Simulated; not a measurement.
# What BLYP and CCSD(T) cost for CH6FGaSi

CH6FGaSi (SMILES FC[SiH2][GaH2]) has 10 atoms, and is taken here as neutral and with spin multiplicity 1. A run at the CCSD(T)/def2-TZVPP level (236 basis functions) took 30 s, on 4 threads of an Intel Xeon 6985P-C. Every run below took under a minute.

Neighbour distances include: Ga–Si 2.41 Å, Si–C 1.92 Å, C–F 1.43 Å, Ga–H 1.57 Å. Single points, run with an electronic-structure code. Each run used 4 threads of an Intel Xeon 6985P-C.

| Method | Basis | Energy (hartree) | Correlation energy (hartree) | HOMO–LUMO gap (eV) | Dipole (D) | Wall time | Notes |
| --- | --- | --- | --- | --- | --- | --- | --- |
| BLYP-D4 | def2-TZVPP (236 functions) | −2355.98784 | – | 4.00 | – | 1.0 s |  |
| revPBE-D4 | def2-TZVPP (236 functions) | −2355.71530 | – | 4.12 | – | 0.95 s |  |
| B97M-V | def2-TZVPP (236 functions) | −2355.46739 | – | 4.44 | – | 3.5 s |  |
| r²SCAN-D4 | def2-TZVPP (236 functions) | −2355.83885 | – | 4.56 | 1.70 | 2.0 s | also forces |
| HSE06-D4 | def2-TZVPP (236 functions) | −2355.41047 | – | 5.17 | – | 1.8 s |  |
| LC-ωPBE | def2-TZVPP (236 functions) | −2355.52575 | – | 10.60 | – | 1.4 s |  |
| PBE0-D4 | def2-TZVPP (236 functions) | −2355.42511 | – | 5.93 | – | 1.5 s |  |
| B2PLYP | def2-TZVPP (236 functions) | −2355.35914 | – | – | – | 2.6 s | 16 frozen orbitals |
| MP2 | def2-QZVPP (453 functions) | −2354.14680 | −1.07288 | – | – | 11 s | 16 frozen orbitals |
| RPA@PBE | def2-TZVPP (236 functions) | −2354.24326 | −1.29759 | – | – | 2.4 s | 16 frozen orbitals |
| CCSD(T) | def2-TZVPP (236 functions) | −2353.86619 | −0.84778 | – | – | 30 s | 16 frozen orbitals |

With matching settings and hardware, B2PLYP/def2-TZVPP took about 2.6 times as long as BLYP-D4/def2-TZVPP, RPA@PBE/def2-TZVPP about 2.4 times and CCSD(T)/def2-TZVPP about 30 times. No ratio to BLYP-D4/def2-TZVPP is drawn for r²SCAN-D4/def2-TZVPP or MP2/def2-QZVPP, since the runs differ in settings.

The CCSD(T)/def2-TZVPP run was launched with `dft run in.yaml --threads 4 --pin off --events-out ev --progress --plain --max-ram 10444MiB`.

Each time is the wall time of a single run on a host shared with other jobs, which makes it rough. The program was a development build of December 2026, and later builds may differ in speed. Unless noted, its times include a search for a lower state from other starts. Results belong to these settings; their convergence is not shown here.
